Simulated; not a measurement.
# The cost of calculations on C3H7N3Si

C3H7N3Si (SMILES Nn1cncc1[SiH3]) has 14 atoms, and is taken here as neutral and with spin multiplicity 3, which need not be its ground state. A run at the PBE0/def2-SVPD level (200 basis functions) took 10 s, on 2 threads of an Intel Xeon 6975P-C (Granite Rapids).

Neighbour distances include: Si–C 1.86 Å, N–N 1.38 Å, C–N 1.31 to 1.39 Å, C–C 1.38 Å. Single point, run with an electronic-structure code. Settings: def2-SVPD (200 functions); unrestricted. PBE0 took 10 s on 2 threads of an Intel Xeon 6975P-C (Granite Rapids). Result: energy −571.36303 hartree.

Another geometry was used too. Neighbour distances include: Si–C 1.86 Å, N–N 1.39 Å, C–N 1.31 to 1.38 Å, C–C 1.38 Å. Single point, run with an electronic-structure code. Settings: def2-SVP (137 functions); unrestricted; no search from other starts. r²SCAN-D4 took 3.9 s on 2 threads of an Intel Xeon 6975P-C (Granite Rapids). Result: energy −571.59884 hartree.

The PBE0/def2-SVPD run was launched with `dft run input.yaml --threads 2 --pin off --max-ram 5220MiB --events-out events.jsonl --progress --plain --runs-dir runs`.

Times are wall-clock times, each measured once on a host shared with other jobs, which makes it rough. The times of the program are those of a development build of December 2026. Unless noted, its times include a search for a lower state from other starts. Results belong to these settings; their convergence is not shown here.
